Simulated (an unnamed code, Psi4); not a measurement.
# SiH4S2 at 16 levels of theory: results, times and hardware

SiH4S2 has 7 atoms, and is taken here as neutral and with spin multiplicity 1. A run at the CCSD(T)/def2-TZVPP level (182 basis functions) took 22 s in the unnamed code, on 2 threads of an Intel Xeon Platinum 8175M (Skylake).

Neighbour distances: Si–S 2.13 Å, S–H 1.34 Å, Si–H 1.48 Å. Single points, computed with the unnamed code. Hardware for each run: 2 threads of an Intel Xeon Platinum 8175M (Skylake).

| Method | Basis | Energy (hartree) | Correlation energy (hartree) | HOMO–LUMO gap (eV) | Wall time | Notes |
| --- | --- | --- | --- | --- | --- | --- |
| LDA | def2-TZVPP (182 functions) | −1084.43904 | – | – | 1.4 s |  |
| PBE-D4 | def2-TZVPP (182 functions) | −1087.88103 | – | – | 2.2 s |  |
| B97M-V | def2-TZVPP (182 functions) | −1088.09814 | – | – | 7.0 s |  |
| r²SCAN-D4 | def2-TZVPP (182 functions) | −1088.29393 | – | – | 4.2 s |  |
| HF | STO-3G (31 functions) | −1074.31450 | – | – | 0.20 s |  |
| B3LYP-D4 | def2-TZVPP (182 functions) | −1088.44287 | – | – | 2.8 s |  |
| PBE0-D4 | def2-TZVPP (182 functions) | −1087.97771 | – | 7.38 | 3.1 s |  |
| ωB97M-V | def2-TZVPP (182 functions) | −1088.29964 | – | – | 8.0 s |  |
| B2PLYP | def2-TZVPP (182 functions) | −1087.99493 | – | – | 4.8 s | 15 frozen orbitals |
| MP2 | def2-QZVPP (330 functions) | −1086.97692 | −0.52471 | – | 14 s | 15 frozen orbitals |
| RPA@PBE | def2-TZVPP (182 functions) | −1087.23853 | −0.86186 | – | 3.8 s | 15 frozen orbitals |
| CCSD(T) | def2-TZVPP (182 functions) | −1086.97890 | −0.55836 | – | 22 s | 15 frozen orbitals |

At the same numerical settings on the same kind of machine, B2PLYP/def2-TZVPP took about 2.2 times as long as PBE-D4/def2-TZVPP, RPA@PBE/def2-TZVPP about 1.7 times and CCSD(T)/def2-TZVPP about 10 times. No ratio to PBE-D4/def2-TZVPP is drawn for MP2/def2-QZVPP, since the runs differ in settings.

Another geometry was used too. Neighbour distances: Si–S 2.13 to 2.14 Å, S–H 1.34 Å, Si–H 1.48 Å. Single points, computed with Psi4 1.11. Settings: def2-SVPD (110 functions).

| Method | Energy (hartree) | Correlation energy (hartree) | HOMO–LUMO gap (eV) | Dipole (D) | Hardware | Notes |
| --- | --- | --- | --- | --- | --- | --- |
| revPBE | −1087.79533 | – | 5.36 | 1.38 | 1 thread, Intel Xeon Platinum 8488C (Sapphire Rapids) | also forces |
| M06-L | −1088.01048 | – | 6.04 | 1.55 | 1 thread, Intel Xeon Platinum 8488C (Sapphire Rapids) | also forces |
| BHLYP | −1087.99698 | – | 9.11 | 1.54 | 1 thread, Intel Xeon Platinum 8488C (Sapphire Rapids) | also forces |
| CCSD | −1086.48992 | −0.43937 | – | – | 1 thread, AMD EPYC 9R45 (Zen 5) | 15 frozen orbitals |

The CCSD(T)/def2-TZVPP run was launched with `dft run in.yaml --threads 2 --pin off --events-out ev --progress --plain --max-ram 4352MiB`.

Each time is the wall time of a single run on a shared host, where other jobs can slow it. The unnamed code was a development build of December 2026, and later builds may differ in speed. Unless noted, its times include a search for a lower state from other starts. The results hold for the settings shown, and need not be converged.
